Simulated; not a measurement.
# Timings for MgSiH2: PBE, CCSD(T) and more

MgSiH2 has 4 atoms, and is taken here as neutral and with spin multiplicity 3, which need not be its ground state. A run at the CCSD(T)/def2-QZVPP level (193 basis functions) finished in 14 s, on 4 threads of an Intel Xeon Platinum 8488C (Sapphire Rapids). Every run below took under a minute.

Neighbour distances: Mg–Si 2.50 Å, Si–H 1.50 Å, Mg–H 1.70 Å. The geometry need not be a minimum. Single points, computed with an electronic-structure code.

| Method | Basis | Energy (hartree) | Correlation energy (hartree) | Wall time | Hardware | Notes |
| --- | --- | --- | --- | --- | --- | --- |
| PBE | 6-31G (30 functions) | −490.35030 | – | 0.81 s | 1 thread, Arm Neoverse V2 | unrestricted |
| r²SCAN | 6-31G (30 functions) | −490.57505 | – | 2.0 s | 1 thread, Arm Neoverse V2 | unrestricted |
| HF | 6-31G (30 functions) | −489.58420 | – | 0.24 s | 1 thread, Arm Neoverse V2 | unrestricted |
| HSE06 | 6-31G (30 functions) | −490.38690 | – | 1.1 s | 1 thread, Arm Neoverse V2 | unrestricted |
| PBE0 | 6-31G (30 functions) | −490.39925 | – | 0.84 s | 1 thread, Arm Neoverse V2 | unrestricted |
| ωB97M-V | 6-31G (30 functions) | −490.58305 | – | 7.0 s | 1 thread, Arm Neoverse V2 | unrestricted |
| B2PLYP | 6-31G (30 functions) | −490.36019 | – | 1.1 s | 1 thread, Arm Neoverse V2 | 10 frozen orbitals; unrestricted |
| RPA@PBE | 6-31G (30 functions) | −489.69782 | −0.12825 | 0.99 s | 1 thread, Arm Neoverse V2 | 10 frozen orbitals; unrestricted |
| SC-NEVPT2(4,4) | 6-31G (30 functions) | −489.63590 | – | 0.33 s | 1 thread, Arm Neoverse V2 | frozen core; restricted open-shell |
| CCSD(T) | 6-31G (30 functions) | −489.65440 | −0.07021 | 0.39 s | 1 thread, Arm Neoverse V2 | 10 frozen orbitals; unrestricted |
| CCSD(T) | def2-TZVPP (102 functions) | −489.80334 | −0.15928 | 3.4 s | 1 × NVIDIA H100 + 2 threads, AMD EPYC 7R13 (Zen 3) | 10 frozen orbitals; unrestricted |
| CCSD(T) | def2-QZVPP (193 functions) | −489.82838 | −0.16729 | 14 s | 4 threads, Intel Xeon Platinum 8488C (Sapphire Rapids) | 10 frozen orbitals; unrestricted |
| CCSDT(Q) | 6-31G (30 functions) | −489.65497 | −0.07077 | 1.9 s | 1 thread, Arm Neoverse V2 | 10 frozen orbitals; unrestricted |
| full CI | 6-31G (30 functions) | −489.65498 | – | 38 s | 1 thread, Arm Neoverse V2 | 10 frozen orbitals; restricted open-shell |

No ratio to PBE/6-31G is drawn for the higher levels, because of different hardware or settings or searches for a lower state. CCSDT(Q)/6-31G lies 0.57 millihartree below CCSD(T)/6-31G. A busy host probably lengthened the run of CCSD(T)/def2-TZVPP.

Another geometry was used too. Neighbour distances: Mg–Si 2.18 Å, Si–H 1.31 Å, Mg–H 1.48 Å. The geometry need not be a minimum. Single points, run with an electronic-structure code. Settings: 6-31G (30 functions). Each run used 1 thread of an Arm Neoverse V2.

| Method | Energy (hartree) | Correlation energy (hartree) | Wall time | Notes |
| --- | --- | --- | --- | --- |
| PBE | −490.29592 | – | 0.81 s | unrestricted |
| MP2 | −489.58145 | −0.05523 | 0.39 s | no frozen orbitals; restricted open-shell; also forces |

No cost ratio is given, since the runs differ in settings.

The CCSD(T)/def2-QZVPP run was launched with `dft run in.yaml --threads 4 --pin off --events-out ev --progress --plain --max-ram 9574MiB`.

Times are wall-clock times, each measured once on a shared host, where other jobs can slow it. Other jobs may have used the GPU too. The times of the program are those of a development build of December 2026. Unless noted, its times include a search for a lower state from other starts. The results hold for the settings shown, and need not be converged.
